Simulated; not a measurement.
# What r²SCAN and CCSD(T) cost for C2NSi

C2NSi (SMILES [C-]#CN=[Si]) has 4 atoms, and is taken here with a charge of −1 and with spin multiplicity 1. A run at the CCSD(T)/def2-TZVPPD level (159 basis functions) finished in 11 s, on 2 threads of an Arm Neoverse V1. Every run below took under a minute.

Neighbour distances: Si–N 1.60 Å, C–N 1.32 Å, C–C 1.25 Å. Single points, computed with an electronic-structure code. Each run used 2 threads of an Arm Neoverse V1.

| Method | Basis | Energy (hartree) | Wall time | Notes |
| --- | --- | --- | --- | --- |
| r²SCAN-D4 | def2-SVPD (84 functions) | −420.08569 | 1.2 s | no search from other starts |
| HF | STO-3G (24 functions) | −413.80705 | 0.10 s |  |

No cost ratio is given, since the runs differ in settings.

Another geometry was used too. Neighbour distances: Si–N 1.60 Å, C–N 1.30 Å, C–C 1.27 Å. Single point, run with an electronic-structure code. Settings: def2-TZVPPD (159 functions). CCSD(T) (8 frozen orbitals) took 11 s on 2 threads of an Arm Neoverse V1. Result: energy −419.71250 hartree, correlation energy −0.66599 hartree.

The CCSD(T)/def2-TZVPPD run was launched with `dft run input.yaml --threads 2 --pin off --max-ram 4350MiB --events-out events.jsonl --progress --plain --runs-dir runs`.

Times are wall-clock times, each measured once on a shared host, where other jobs can slow it. The program was a development build of December 2026, and later builds may differ in speed. Unless noted, its times include a search for a lower state from other starts. The results hold for the settings shown, and need not be converged.
